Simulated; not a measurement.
# C4H6F2OSe: results and run times by method

C4H6F2OSe (SMILES CC(=O)C(F)(F)C[SeH]) has 14 atoms, and is taken here as neutral and with spin multiplicity 1. A run at the CCSD(T)/def2-SVP level (160 basis functions) took 80 s, on 4 threads of an Arm Neoverse V2.

Neighbour distances include: C–Se 1.97 Å, C–F 1.37 to 1.39 Å, C–O 1.22 Å, C–C 1.51 to 1.56 Å. Single points, run with an electronic-structure code. Each one ran with 4 threads of an Arm Neoverse V2.
- MP2 (def2-TZVPP, 349 functions; 16 frozen orbitals): 12 s; energy −2830.38051 hartree, correlation energy −1.66111 hartree
- CCSD(T) (def2-SVP, 160 functions; 16 frozen orbitals): 80 s; energy −2829.32394 hartree, correlation energy −1.41518 hartree

No cost ratio is given, since the runs differ in settings.

Another geometry was used too. Neighbour distances include: C–Se 1.96 Å, C–F 1.37 Å, C–O 1.20 Å, C–C 1.49 to 1.55 Å. Single point, computed with an electronic-structure code. Settings: def2-SVP (160 functions); no search from other starts. r²SCAN-D4 took 2.3 s on 4 threads of an Arm Neoverse V2. Result: energy −2831.65083 hartree.

The CCSD(T)/def2-SVP run was launched with `dft run input.yaml --threads 4 --pin off --max-ram 7830MiB --events-out events.jsonl --progress --plain --runs-dir runs`.

Times are wall-clock times, each measured once on a host shared with other jobs, which makes it rough. The times of the program are those of a development build of December 2026. Unless noted, its times include a search for a lower state from other starts. Results belong to these settings; their convergence is not shown here.
